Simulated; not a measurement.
# Timings for C4H7Cl2FSi: r²SCAN, CCSD(T) and more

C4H7Cl2FSi (SMILES FCC1[SiH2]C1C(Cl)Cl) has 15 atoms, and is taken here as neutral and with spin multiplicity 1. A run at the CCSD(T)/def2-SVP level (159 basis functions) needed 56 s, on 4 threads of an Arm Neoverse V1. Every run below took under a minute.

Neighbour distances include: C–Cl 1.80 to 1.82 Å, Si–C 1.88 Å, C–F 1.39 Å, C–C 1.50 to 1.55 Å. Single points, computed with an electronic-structure code. Each run used 4 threads of an Arm Neoverse V1.

| Method | Basis | Energy (hartree) | Correlation energy (hartree) | Wall time | Notes |
| --- | --- | --- | --- | --- | --- |
| MP2 | def2-TZVPP (379 functions) | −1464.41849 | −1.42296 | 16 s | 20 frozen orbitals |
| CCSD(T) | def2-SVP (159 functions) | −1463.49442 | −1.21415 | 56 s | 20 frozen orbitals |

No ratio is drawn from the two times, since the runs differ in settings.

Another geometry was used too. Neighbour distances include: C–Cl 1.77 to 1.81 Å, Si–C 1.89 to 1.91 Å, C–F 1.38 Å, C–C 1.49 to 1.54 Å. Single point, run with an electronic-structure code. Settings: def2-SVP (159 functions); no search from other starts. r²SCAN-D4 took 3.9 s on 4 threads of an Arm Neoverse V1. Result: energy −1465.53473 hartree.

The CCSD(T)/def2-SVP run was launched with `dft run input.yaml --threads 4 --pin off --max-ram 7830MiB --events-out events.jsonl --progress --plain --runs-dir runs`.

Each time is the wall time of a single run on a shared host, where other jobs can slow it. The program was a development build of December 2026, and later builds may differ in speed. Unless noted, its times include a search for a lower state from other starts. The results hold for the settings shown, and need not be converged.
